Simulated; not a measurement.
# CH3AlFSi at 3 levels of theory: results, times and hardware

CH3AlFSi (SMILES [F][AlH][CH2][Si]) has 7 atoms, and is taken here as neutral and with spin multiplicity 2. A run at the CCSD(T)/def2-SVP level (79 basis functions) needed 17 s, on 1 thread of an Intel Xeon Platinum 8259CL (Cascade Lake).

Neighbour distances include: Al–F 1.67 Å, Si–C 1.87 Å, Al–C 1.97 Å, Al–H 1.57 Å. Single points, run with an electronic-structure code. Settings: unrestricted. Each run used 1 thread of an Intel Xeon Platinum 8259CL (Cascade Lake).
- PBE0 (def2-TZVPD, 190 functions; also forces): 26 s; energy −671.36833 hartree, dipole 2.47 D
- MP2 (def2-TZVPP, 188 functions; 12 frozen orbitals): 27 s; energy −670.57224 hartree, correlation energy −0.58064 hartree
- CCSD(T) (def2-SVP, 79 functions; 12 frozen orbitals): 17 s; energy −670.13671 hartree, correlation energy −0.50367 hartree

No ratio to PBE0/def2-TZVPD is drawn for MP2/def2-TZVPP or CCSD(T)/def2-SVP, since the runs differ in settings.

The CCSD(T)/def2-SVP run was launched with `dft run input.yaml --threads 1 --pin off --max-ram 2610MiB --events-out events.jsonl --progress --plain --runs-dir runs`.

Times are wall-clock times, each measured once on a shared host, where other jobs can slow it. The times of the program are those of a development build of December 2026. Unless noted, its times include a search for a lower state from other starts. Results belong to these settings; their convergence is not shown here.
